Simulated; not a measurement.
# SiNH2OCl: results and run times by method

SiNH2OCl (SMILES N=[Si](O)Cl) has 6 atoms, and is taken here as neutral and with spin multiplicity 1. A run at the CCSD(T)/def2-TZVP level (148 basis functions) needed 61 s, on 1 thread of an Intel Xeon at 2.5 GHz (Skylake/Cascade Lake). Every run below took under five minutes.

Neighbour distances include: Si–Cl 2.03 Å, Si–O 1.65 Å, Si–N 1.59 Å, O–H 0.97 Å. Single points, computed with an electronic-structure code. Hardware for each run: 1 thread of an Intel Xeon at 2.5 GHz (Skylake/Cascade Lake).
- PBE0 (def2-TZVPD, 184 functions; also forces): 15 s; energy −880.61346 hartree, HOMO–LUMO gap 6.25 eV, dipole 2.95 D
- CCSD(T) (def2-TZVP, 148 functions; 12 frozen orbitals): 61 s; energy −879.85317 hartree, correlation energy −0.79375 hartree

No ratio is drawn from the two times, since the runs differ in settings.

Another geometry was used too. Neighbour distances include: Si–Cl 1.98 Å, Si–O 1.62 Å, Si–N 1.61 Å, O–H 0.95 Å. Single point, run with an electronic-structure code. Settings: def2-SVP (74 functions); no search from other starts. r²SCAN-D4 took 4.8 s on 1 thread of an Intel Xeon at 2.5 GHz (Skylake/Cascade Lake). Result: energy −880.47220 hartree.

A busy host probably lengthened the run of r²SCAN-D4.

The CCSD(T)/def2-TZVP run was launched with `dft run input.yaml --threads 1 --pin off --max-ram 2610MiB --events-out events.jsonl --progress --plain --runs-dir runs`.

Each time is the wall time of a single run on a shared host, where other jobs can slow it. The times of the program are those of a development build of December 2026. Unless noted, its times include a search for a lower state from other starts. Results belong to these settings; their convergence is not shown here.
